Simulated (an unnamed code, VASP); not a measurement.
# What r²SCAN cost for Pt2H

The system is a crystal of composition Pt2H. A relaxation of cell and atoms at the r²SCAN level (3 atoms, 18×18×8 k mesh) took 39 s in the unnamed code, on 1 thread of an AMD EPYC 9R45 (Zen 5).

Starting cell: 3 atoms, space group P-3m1, edges of 2.796, 2.796 and 4.946 Å, angles of 90°, 90° and 120°, 11.16 Å³ per atom. Relaxation of cell and atoms, run with the unnamed code. Settings: plane waves to 500 eV with PAW; an 18×18×8 k mesh; no spin polarisation. r²SCAN took 39 s on 1 thread of an AMD EPYC 9R45 (Zen 5). Result: relaxed volume 11.16 Å³/atom, no gap.

Another cell: 3 atoms, space group P-3m1, edges of 2.783, 2.783 and 4.913 Å, angles of 90°, 90° and 120°, 10.98 Å³ per atom. Single point with forces and stress, computed with VASP 6.6.1. Settings: plane waves to 500 eV with PAW (H, Pt); a 12×12×4 k mesh; no spin polarisation; PBEsol. Result: no gap, pressure −0.2 GPa, largest force 0.011 eV/Å.

The r²SCAN run was launched with `dft run input.yaml --threads 1 --pin off --max-ram 2560MiB --backend cpu --events-out ev --progress --plain --runs-dir out`.

Times are wall-clock times, each measured once on a shared host, where other jobs can slow it. The unnamed code was a development build of December 2026, and later builds may differ in speed. Results belong to these settings; their convergence is not shown here.
